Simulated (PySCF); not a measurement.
What HCTH407 and PBE0 cost for C5H7O4

C5H7O4 (SMILES O=C([O-])C1CCOCO1) has 16 atoms, and is taken here with a charge of −1 and with spin multiplicity 1. An NMR calculation at the PBE0/def2-SVPD level (248 basis functions) needed 40 s in PySCF, on 1 thread of an Arm Neoverse V1. Every run below took under a minute.

Neighbour distances: C–O 1.23 to 1.44 Å, C–C 1.53 to 1.61 Å, C–H 1.09 to 1.10 Å. NMR calculations, computed with PySCF 2.14.0 (with in-house routines). Settings: density fitting. Each run used 1 thread of an Arm Neoverse V1.

Method   Basis                      Mean C shielding (ppm)  Mean H shielding (ppm)  HOMO–LUMO gap (eV)  Wall time  Notes
HCTH407  pcSseg-1 (188 functions)   94.7                    27.77                   5.22                23 s       continuum solvent, tetrahydrofuran
PBE0     def2-SVPD (248 functions)  109.2                   27.88                   7.20                40 s       continuum solvent, acetone

No cost ratio is given, since the runs differ in settings.

Each time is the wall time of a single run on a host shared with other jobs, which makes it rough. Results belong to these settings; their convergence is not shown here.
